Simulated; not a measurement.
# Al13N13H30: results and run times by method

Al13N13H30 has 56 atoms, and is taken here with a charge of +1 and with spin multiplicity 2. A run at the PBE0-D4/def2-SVP level (566 basis functions) needed 14 s, on one NVIDIA H100 GPU and 2 threads of an AMD EPYC 7R13 (Zen 3). Every run below took under a minute.

Neighbour distances: Al–N 1.86 to 1.97 Å, Al–H 1.59 to 1.61 Å, N–H 1.03 Å. Single points, computed with an electronic-structure code. Settings: def2-SVP (566 functions); unrestricted; no search from other starts; density fitting. Each run used one NVIDIA H100 GPU and 2 threads of an AMD EPYC 7R13 (Zen 3).
- PBE-D4 (started from an earlier run): 12 s; energy −3878.41086 hartree
- PBE0-D4: 14 s; energy −3878.79070 hartree

No ratio is drawn from the two times, since the runs differ in settings.

The PBE0-D4 run was launched with `dft run in.yaml --threads 2 --pin off --events-out ev --progress --plain --max-ram 22528MiB --backend cuda --devices 0, --max-vram 18GiB`.

Times are wall-clock times, each measured once on a shared host, where other jobs can slow it. Other jobs may have used the GPU too. The times of the program are those of a development build of December 2026. Results belong to these settings; their convergence is not shown here.
